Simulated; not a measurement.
# How long does CCSD(T) take for Si2H3O?

Si2H3O has 6 atoms, and is taken here as neutral and with spin multiplicity 2. A run at the CCSD(T)/def2-TZVPP level (157 basis functions) finished in 58 s, on 2 threads of an Arm Neoverse V2. Every run below took under a minute.

Neighbour distances: Si–Si 2.64 Å, Si–O 1.85 to 1.86 Å, Si–H 1.52 to 1.73 Å, O–H 0.96 Å. Single points, computed with an electronic-structure code. Settings: def2-TZVPP (157 functions); unrestricted. Each one ran with 2 threads of an Arm Neoverse V2.
- PBE-D4: 3.5 s; energy −655.62486 hartree
- r²SCAN-D4: 7.0 s; energy −655.90221 hartree
- B3LYP-D4: 3.8 s; energy −656.04565 hartree
- PBE0-D4: 3.7 s; energy −655.67313 hartree
- ωB97M-V: 14 s; energy −655.92876 hartree
- CCSD(T) (11 frozen orbitals): 58 s; energy −654.96859 hartree, correlation energy −0.51011 hartree

No ratio to PBE-D4 is drawn for the higher levels, because of different settings or searches for a lower state.

The CCSD(T) run was launched with `dft run in.yaml --threads 2 --pin off --events-out ev --progress --plain --max-ram 4352MiB`.

Each time is the wall time of a single run on a shared host, where other jobs can slow it. The times of the program are those of a development build of December 2026. Unless noted, its times include a search for a lower state from other starts. The results hold for the settings shown, and need not be converged.
